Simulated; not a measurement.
How long does r²SCAN take for CH3AlMgN?

CH3AlMgN has 7 atoms, and is taken here as neutral and with spin multiplicity 2. A run at the r²SCAN-D4/def2-SVP level (79 basis functions) finished in 9.9 s, on 1 thread of an Arm Neoverse N1. Every run below took under a minute.

Neighbour distances include: Mg–Al 2.63 Å, Al–N 1.87 Å, Mg–N 2.58 Å, Mg–C 2.62 Å. Single points, run with an electronic-structure code. Settings: unrestricted. Each run used 1 thread of an Arm Neoverse N1.

Method     Basis                    Energy (hartree)  Wall time  Notes
r²SCAN-D4  def2-SVP (79 functions)  −536.77124        9.9 s      no search from other starts
HF         STO-3G (31 functions)    −528.92854        0.40 s

No ratio is drawn from the two times, since the runs differ in settings.

The r²SCAN-D4/def2-SVP run was launched with:
    dft run input.yaml --threads 1 --pin off --max-ram 2610MiB --events-out events.jsonl --progress --plain --runs-dir runs

Each time is the wall time of a single run on a host shared with other jobs, which makes it rough. The program was a development build of December 2026, and later builds may differ in speed. Unless noted, its times include a search for a lower state from other starts. Results belong to these settings; their convergence is not shown here.
